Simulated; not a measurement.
HfHO2 at 10 levels of theory: results, times and hardware

HfHO2 has 4 atoms, and is taken here as neutral and with spin multiplicity 4, which need not be its ground state. A run at the CCSDT(Q)/def2-SVP level (65 basis functions) finished in 27 s, on one NVIDIA H100 GPU and 2 threads of an AMD EPYC 7R13 (Zen 3).

Neighbour distances: Hf–O 1.95 Å, Hf–H 1.88 Å. Single points, computed with an electronic-structure code. Settings: def2-SVP (65 functions); unrestricted; core potential.

Method    Energy (hartree)  Correlation energy (hartree)  Wall time  Hardware                                            Notes
PBE       −198.69760        –                             17 s       1 thread, AMD EPYC 7R13 (Zen 3)
r²SCAN    −198.77395        –                             34 s       1 thread, AMD EPYC 7R13 (Zen 3)
HF        −197.59776        –                             4.4 s      1 thread, AMD EPYC 7R13 (Zen 3)
B3LYP     −198.83885        –                             6.0 s      1 thread, AMD EPYC 7R13 (Zen 3)
PBE0      −198.64023        –                             6.0 s      1 thread, AMD EPYC 7R13 (Zen 3)
ωB97M-V   −198.67773        –                             21 s       1 thread, AMD EPYC 7R13 (Zen 3)
B2PLYP    −198.50830        –                             9.5 s      1 thread, AMD EPYC 7R13 (Zen 3)                     6 frozen orbitals
RPA@PBE   −198.19436        −0.76603                      20 s       1 thread, AMD EPYC 7R13 (Zen 3)                     6 frozen orbitals
CCSD(T)   −197.99879        −0.40104                      33 s       1 thread, AMD EPYC 7R13 (Zen 3)                     6 frozen orbitals
CCSDT(Q)  −198.00275        −0.40499                      27 s       1 × NVIDIA H100 + 2 threads, AMD EPYC 7R13 (Zen 3)  6 frozen orbitals

No ratio to PBE is drawn for the higher levels, because of different hardware or searches for a lower state. CCSDT(Q) lies 3.96 millihartree below CCSD(T). The T1 diagnostic reaches 0.049, so coupled cluster is less dependable here than usual.

The CCSDT(Q) run was launched with:
    dft run in.yaml --threads 2 --pin off --events-out ev --progress --plain --max-ram 16896MiB --backend cuda --devices 0, --max-vram 18GiB

Times are wall-clock times, each measured once on a host shared with other jobs, which makes it rough. Other jobs may have used the GPU too. The times of the program are those of a development build of December 2026. Unless noted, its times include a search for a lower state from other starts. Results belong to these settings; their convergence is not shown here.
